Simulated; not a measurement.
How long does CCSD(T) take for C2H6OSn?

C2H6OSn has 10 atoms, and is taken here with a charge of +1 and with spin multiplicity 2. A run at the CCSD(T)/def2-TZVPP level (227 basis functions) took 15 s, on one NVIDIA H100 GPU and 2 threads of an AMD EPYC 7R13 (Zen 3). Every run below took under a minute.

Neighbour distances include: Sn–O 1.98 Å, Sn–C 2.21 Å, C–C 1.52 Å, O–H 0.96 Å. Single points, computed with an electronic-structure code. Settings: unrestricted; core potential.

Method     Basis                       Energy (hartree)  Correlation energy (hartree)  Wall time  Hardware                                            Notes
PBE-D4     def2-TZVPP (227 functions)  −368.94481        –                             7.5 s      2 threads, AMD EPYC 7R13 (Zen 3)
r²SCAN-D4  def2-TZVPP (227 functions)  −369.12475        –                             11 s       2 threads, AMD EPYC 7R13 (Zen 3)
B3LYP-D4   def2-TZVPP (227 functions)  −369.21913        –                             8.5 s      2 threads, AMD EPYC 7R13 (Zen 3)
PBE0-D4    def2-TZVPP (227 functions)  −368.95806        –                             9.1 s      2 threads, AMD EPYC 7R13 (Zen 3)
ωB97M-V    def2-TZVPP (227 functions)  −369.00322        –                             23 s       2 threads, AMD EPYC 7R13 (Zen 3)
B2PLYP     def2-TZVPP (227 functions)  −368.79412        –                             22 s       2 threads, AMD EPYC 7R13 (Zen 3)                    7 frozen orbitals
MP2        def2-QZVPP (433 functions)  −368.38320        −1.12744                      18 s       1 × NVIDIA H100 + 2 threads, AMD EPYC 7R13 (Zen 3)  7 frozen orbitals
CCSD(T)    def2-TZVPP (227 functions)  −368.17637        −0.93038                      15 s       1 × NVIDIA H100 + 2 threads, AMD EPYC 7R13 (Zen 3)  7 frozen orbitals

No ratio to PBE-D4/def2-TZVPP is drawn for the higher levels, because of different hardware or settings or searches for a lower state.

The CCSD(T)/def2-TZVPP run was launched with:
    dft run in.yaml --threads 2 --pin off --events-out ev --progress --plain --max-ram 32768MiB --backend cuda --devices 0, --max-vram 18GiB

Times are wall-clock times, each measured once on a shared host, where other jobs can slow it. Other jobs may have used the GPU too. The program was a development build of December 2026, and later builds may differ in speed. Unless noted, its times include a search for a lower state from other starts. Results belong to these settings; their convergence is not shown here.
